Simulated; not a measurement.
# How long does r²SCAN take for C3H9MoNO?

C3H9MoNO has 15 atoms, and is taken here as neutral and with spin multiplicity 3, which need not be its ground state. A run at the r²SCAN-D4/def2-SVP level (146 basis functions) needed 4.5 s, on 2 threads of an Intel Xeon 6975P-C (Granite Rapids). Every run below took under ten seconds.

Neighbour distances include: Mo–O 2.20 Å, Mo–N 1.98 Å, Mo–C 2.20 Å, C–O 1.25 Å. Single points, computed with an electronic-structure code. Settings: unrestricted. Each run used 2 threads of an Intel Xeon 6975P-C (Granite Rapids).

| Method | Basis | Energy (hartree) | Wall time | Notes |
| --- | --- | --- | --- | --- |
| r²SCAN-D4 | def2-SVP (146 functions) | −317.53999 | 4.5 s | no search from other starts; core potential |
| HF | STO-3G (61 functions) | −4180.96381 | 2.0 s |  |

No cost ratio is given, since the runs differ in settings.

The r²SCAN-D4/def2-SVP run was launched with `dft run input.yaml --threads 2 --pin off --max-ram 6090MiB --events-out events.jsonl --progress --plain --runs-dir runs`.

Each time is the wall time of a single run on a host shared with other jobs, which makes it rough. The program was a development build of December 2026, and later builds may differ in speed. Unless noted, its times include a search for a lower state from other starts. The results hold for the settings shown, and need not be converged.
